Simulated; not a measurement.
# Timings for GaN2H6Cl: r²SCAN and BHLYP

GaN2H6Cl has 10 atoms, and is taken here as neutral and with spin multiplicity 1. A geometry optimisation at the BHLYP-D4/def2-SVP level (108 basis functions) finished in 40 s, on 2 threads of an Arm Neoverse V1. Every run below took under a minute.

Neighbour distances at the start: Ga–N 1.81 Å, Ga–H 1.57 Å, Cl–H 1.33 Å, N–H 1.01 Å. No bond of normal length joins GaN2H5 and HCl, which come within 1.86 Å. Geometry optimisation, computed with an electronic-structure code. Settings: def2-SVP (108 functions). BHLYP-D4 took 40 s on 2 threads of an Arm Neoverse V1. Result: energy −2497.63626 hartree, dipole 0.55 D.

Neighbour distances at the start: Ga–N 1.81 Å, Ga–H 1.57 Å, Cl–H 1.34 Å, N–H 1.01 Å. No bond of normal length joins GaN2H5 and HCl, which come within 1.86 Å. Geometry optimisation, run with an electronic-structure code. Settings: def2-SVP (108 functions). r²SCAN-D4 took 17 s on 4 threads of an Arm Neoverse V1. Result: energy −2497.62617 hartree, dipole 0.83 D.

The BHLYP-D4 run was launched with `dft run input.yaml --threads 2 --pin off --max-ram 3072MiB --backend cpu --events-out ev --progress --plain --runs-dir out`.

Each time is the wall time of a single run on a host shared with other jobs, which makes it rough. The program was a development build of December 2026, and later builds may differ in speed. Unless noted, its times include a search for a lower state from other starts. The results hold for the settings shown, and need not be converged.
